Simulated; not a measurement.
CH7BOSi: results and run times by method

CH7BOSi (SMILES BOC[SiH3]) has 11 atoms, and is taken here as neutral and with spin multiplicity 1. A run at the CCSD(T)/def2-TZVPP level (233 basis functions) took 7.7 min, on 2 threads of an Arm Neoverse V1.

Neighbour distances include: Si–C 1.89 Å, C–O 1.42 Å, B–O 1.34 Å, Si–H 1.48 to 1.49 Å. Single points, run with an electronic-structure code. Each one ran with 2 threads of an Arm Neoverse V1.

Method        Basis                       Energy (hartree)  Correlation energy (hartree)  HOMO–LUMO gap (eV)  Dipole (D)  Wall time  Notes
LDA           def2-TZVPP (233 functions)  −429.55108        –                             5.53                –           1.7 s
BLYP-D4       def2-TZVPP (233 functions)  −431.91341        –                             5.76                –           2.8 s
B97M-V        def2-TZVPP (233 functions)  −431.86802        –                             6.36                –           13 s
r²SCAN-D4     def2-TZVPP (233 functions)  −431.84575        –                             6.38                1.47        6.0 s      also forces
CAM-B3LYP-D4  def2-TZVPP (233 functions)  −431.90508        –                             10.50               –           4.0 s
HSE06-D4      def2-TZVPP (233 functions)  −431.65074        –                             7.27                –           4.0 s
PBE0-D4       def2-TZVPP (233 functions)  −431.66604        –                             8.06                –           3.6 s
B2PLYP        def2-TZVPP (233 functions)  −431.71907        –                             –                   –           7.0 s      8 frozen orbitals
MP2           def2-QZVPP (451 functions)  −431.20971        −0.68679                      –                   –           30 s       8 frozen orbitals
RPA@PBE       def2-TZVPP (233 functions)  −431.57544        −1.11995                      –                   –           7.0 s      8 frozen orbitals
CCSD(T)       def2-TZVPP (233 functions)  −431.22074        −0.71399                      –                   –           7.7 min    8 frozen orbitals

On like hardware and at like settings, B2PLYP/def2-TZVPP took about 4.1 times as long as LDA/def2-TZVPP, RPA@PBE/def2-TZVPP about 4.1 times and CCSD(T)/def2-TZVPP about 270 times. No ratio to LDA/def2-TZVPP is drawn for r²SCAN-D4/def2-TZVPP or MP2/def2-QZVPP, since the runs differ in settings.

The CCSD(T)/def2-TZVPP run was launched with:
    dft run in.yaml --threads 2 --pin off --events-out ev --progress --plain --max-ram 4352MiB

Times are wall-clock times, each measured once on a host shared with other jobs, which makes it rough. The program was a development build of December 2026, and later builds may differ in speed. Unless noted, its times include a search for a lower state from other starts. Results belong to these settings; their convergence is not shown here.
